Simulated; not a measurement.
The cost of calculations on C4H4Mg

C4H4Mg (SMILES C=C1C=[C]1[MgH]) has 9 atoms, and is taken here as neutral and with spin multiplicity 1. A run at the r²SCAN-D4/def2-SVP level (94 basis functions) needed 6.7 s, on 1 thread of an Intel Xeon at 2.5 GHz (Skylake/Cascade Lake).

Neighbour distances: Mg–C 2.06 Å, C–C 1.31 to 1.48 Å, Mg–H 1.62 Å, C–H 1.07 to 1.08 Å. Single points, computed with an electronic-structure code. Each run used 1 thread of an Intel Xeon at 2.5 GHz (Skylake/Cascade Lake).

Method     Basis                    Energy (hartree)  Wall time  Notes
r²SCAN-D4  def2-SVP (94 functions)  −354.46304        6.7 s      no search from other starts
HF         STO-3G (33 functions)    −348.89160        1.4 s

No cost ratio is given, since the runs differ in settings. A busy host probably lengthened the run of r²SCAN-D4/def2-SVP.

The r²SCAN-D4/def2-SVP run was launched with:
    dft run input.yaml --threads 1 --pin off --max-ram 2610MiB --events-out events.jsonl --progress --plain --runs-dir runs

Times are wall-clock times, each measured once on a host shared with other jobs, which makes it rough. The times of the program are those of a development build of December 2026. Unless noted, its times include a search for a lower state from other starts. The results hold for the settings shown, and need not be converged.
